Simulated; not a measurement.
# How long does CCSD(T) take for C2Ga?

C2Ga has 3 atoms, and is taken here with a charge of +1 and with spin multiplicity 3, which need not be its ground state. A run at the CCSD(T)/def2-QZVPP level (203 basis functions) took 6.8 min, on 1 thread of an Intel Xeon Platinum 8488C (Sapphire Rapids).

Neighbour distances: Ga–C 1.97 Å, C–C 1.24 Å. Single points, computed with an electronic-structure code.

| Method | Basis | Energy (hartree) | Correlation energy (hartree) | Wall time | Hardware | Notes |
| --- | --- | --- | --- | --- | --- | --- |
| LDA | cc-pVDZ (55 functions) | −1996.74472 | – | 4.1 s | 1 thread, Intel Xeon Platinum 8488C (Sapphire Rapids) | unrestricted |
| PBE | cc-pVDZ (55 functions) | −2000.11522 | – | 9.0 s | 1 thread, Intel Xeon Platinum 8488C (Sapphire Rapids) | unrestricted |
| r²SCAN | cc-pVDZ (55 functions) | −2000.44411 | – | 16 s | 1 thread, Intel Xeon Platinum 8488C (Sapphire Rapids) | unrestricted; also forces |
| HF | cc-pVDZ (55 functions) | −1998.50576 | – | 3.5 s | 1 thread, Intel Xeon Platinum 8488C (Sapphire Rapids) | unrestricted |
| B3LYP | cc-pVDZ (55 functions) | −2000.55114 | – | 8.0 s | 1 thread, Intel Xeon Platinum 8488C (Sapphire Rapids) | unrestricted |
| HSE06 | cc-pVDZ (55 functions) | −2000.14983 | – | 4.6 s | 1 thread, Intel Xeon Platinum 8488C (Sapphire Rapids) | unrestricted |
| ωB97M-V | cc-pVDZ (55 functions) | −2000.37532 | – | 8.5 s | 1 thread, Intel Xeon Platinum 8488C (Sapphire Rapids) | unrestricted; also forces |
| B2PLYP | cc-pVDZ (55 functions) | −2000.01779 | – | 7.5 s | 1 thread, Intel Xeon Platinum 8488C (Sapphire Rapids) | 16 frozen orbitals; unrestricted |
| MP2 | def2-SVP (60 functions) | −1998.42957 | −0.20312 | 7.5 s | 1 thread, Intel Xeon Platinum 8488C (Sapphire Rapids) | 16 frozen orbitals; unrestricted; also forces |
| RPA@PBE | cc-pVDZ (55 functions) | −1998.86406 | −0.41536 | 11 s | 1 thread, Intel Xeon Platinum 8488C (Sapphire Rapids) | 16 frozen orbitals; unrestricted |
| MRCISD+Q(10,10) | cc-pVDZ (55 functions) | −1998.76650 | – | 43 s | 1 thread, Intel Xeon Platinum 8488C (Sapphire Rapids) | frozen core; restricted open-shell |
| CCSD(T) | cc-pVDZ (55 functions) | −1998.76522 | −0.27696 | 14 s | 1 thread, Intel Xeon Platinum 8488C (Sapphire Rapids) | 16 frozen orbitals; restricted open-shell; also forces |
| CCSD(T) | def2-TZVPP (110 functions) | −1998.86488 | −0.32322 | 19 s | 1 × NVIDIA H100 + 2 threads, AMD EPYC 7R13 (Zen 3) | 16 frozen orbitals; restricted open-shell |
| CCSD(T) | def2-QZVPP (203 functions) | −1998.92297 | −0.33894 | 6.8 min | 1 thread, Intel Xeon Platinum 8488C (Sapphire Rapids) | 16 frozen orbitals; restricted open-shell |
| CCSDT(Q) | cc-pVDZ (55 functions) | −1998.76842 | −0.26266 | 40 s | 1 thread, Intel Xeon Platinum 8488C (Sapphire Rapids) | 16 frozen orbitals; unrestricted |

No ratio to PBE/cc-pVDZ is drawn for the higher levels, because of different hardware or settings or searches for a lower state. ⟨S²⟩ of the unrestricted determinant reaches 2.48, against 2.00 for a pure spin state. The T1 diagnostic reaches 0.080, so coupled cluster is less dependable here than usual.

The CCSD(T)/def2-QZVPP run was launched with `dft run in.yaml --threads 1 --pin off --events-out ev --progress --plain --max-ram 2393MiB`.

Times are wall-clock times, each measured once on a host shared with other jobs, which makes it rough. Other jobs may have used the GPU too. The program was a development build of December 2026, and later builds may differ in speed. Unless noted, its times include a search for a lower state from other starts. Results belong to these settings; their convergence is not shown here.
